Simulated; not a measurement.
# Timings for C2H6Cl2NY: PBE0 and MP2

C2H6Cl2NY has 12 atoms, and is taken here with a charge of −1 and with spin multiplicity 2. A run at the MP2/def2-TZVPP level (317 basis functions) needed 15 s, on 4 threads of an AMD EPYC 9R45 (Zen 5). Every run below took under a minute.

Neighbour distances include: Y–Cl 2.47 Å, Y–N 2.10 Å, Y–C 3.14 Å, C–N 1.44 Å. Single point, run with an electronic-structure code. Settings: def2-SVPD (196 functions); unrestricted; no search from other starts; core potential. PBE0 took 11 s on 2 threads of an Arm Neoverse V2. Result: energy −1092.69569 hartree.

Another geometry was used too. Neighbour distances include: Y–Cl 2.47 Å, Y–N 2.10 Å, Y–C 3.14 Å, C–N 1.44 to 1.45 Å. Single point, computed with an electronic-structure code. Settings: def2-TZVPP (317 functions); unrestricted; core potential. MP2 (17 frozen orbitals) took 15 s on 4 threads of an AMD EPYC 9R45 (Zen 5). Result: energy −1091.89142 hartree, correlation energy −1.02076 hartree.

The MP2/def2-TZVPP run was launched with `dft run in.yaml --threads 4 --pin off --events-out ev --progress --plain --max-ram 11315MiB`.

Each time is the wall time of a single run on a host shared with other jobs, which makes it rough. The program was a development build of December 2026, and later builds may differ in speed. Unless noted, its times include a search for a lower state from other starts. Results belong to these settings; their convergence is not shown here.
